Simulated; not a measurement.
# What r²SCAN and CCSD(T) cost for C4H5NOSe

C4H5NOSe (SMILES COc1ncc[se]1) has 12 atoms, and is taken here as neutral and with spin multiplicity 1. A run at the CCSD(T)/def2-SVP level (141 basis functions) took 39 s, on 4 threads of an Arm Neoverse V1.

Neighbour distances include: C–Se 1.87 to 1.90 Å, C–O 1.33 to 1.43 Å, C–N 1.29 to 1.37 Å, C–C 1.37 Å. Single points, computed with an electronic-structure code. Hardware for each run: 4 threads of an Arm Neoverse V1.

| Method | Basis | Energy (hartree) | Correlation energy (hartree) | Wall time | Notes |
| --- | --- | --- | --- | --- | --- |
| MP2 | def2-TZVPP (304 functions) | −2684.96075 | −1.34927 | 11 s | 15 frozen orbitals |
| CCSD(T) | def2-SVP (141 functions) | −2684.16881 | −1.18327 | 39 s | 15 frozen orbitals |

No ratio is drawn from the two times, since the runs differ in settings.

Another geometry was used too. Neighbour distances include: C–Se 1.86 to 1.94 Å, C–O 1.32 to 1.41 Å, C–N 1.28 to 1.36 Å, C–C 1.35 Å. Single point, run with an electronic-structure code. Settings: def2-SVP (141 functions); no search from other starts. r²SCAN-D4 took 2.2 s on 4 threads of an Arm Neoverse V1. Result: energy −2686.26867 hartree.

The CCSD(T)/def2-SVP run was launched with `dft run input.yaml --threads 4 --pin off --max-ram 7830MiB --events-out events.jsonl --progress --plain --runs-dir runs`.

Each time is the wall time of a single run on a host shared with other jobs, which makes it rough. The program was a development build of December 2026, and later builds may differ in speed. Unless noted, its times include a search for a lower state from other starts. The results hold for the settings shown, and need not be converged.
